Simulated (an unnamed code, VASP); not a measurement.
# The cost of calculations on Al2SnS4

The system is a crystal of composition Al2SnS4. A relaxation of cell and atoms at the r²SCAN+rVV10 level (7 atoms, 6×6×6 k mesh) finished in 2.6 h in VASP, with 1 MPI rank on an Intel Xeon.

Starting cell: 7 atoms, space group I4/mmm, edges of 6.946 Å, angles of 136.8°, 136.8° and 62.7°, 22.13 Å³ per atom. Relaxation of cell and atoms, computed with VASP 6.6.1. Settings: plane waves to 550 eV with PAW (Al, S, Sn_d); a 6×6×6 k mesh; no spin polarisation. r²SCAN+rVV10 took 2.6 h with 1 MPI rank on an Intel Xeon. Result: relaxed volume 22.27 Å³/atom, no gap.

The time of r²SCAN+rVV10 includes a first relaxation with PBE, which took 28 min.

Starting cell: 7 atoms, edges of 6.993, 6.942 and 6.887 Å, angles of 137.3°, 137.5° and 61.8°, 21.62 Å³ per atom. Relaxation of cell and atoms, computed with the unnamed code. Further output: fields on a grid. Settings: plane waves to 420 eV with PAW; a 6×6×6 k mesh; no spin polarisation; PBEsol. Result: relaxed volume 26.45 Å³/atom, gap 2.29 eV.

Each step of the r²SCAN+rVV10 run was launched with `mpirun -np 1 vasp_std > vasp.out`.

Each time is the wall time of a single run on a shared host, where other jobs can slow it. The unnamed code was a development build of December 2026. Gaps are read on the k mesh, which can miss the band edges. The results hold for the settings shown, and need not be converged.
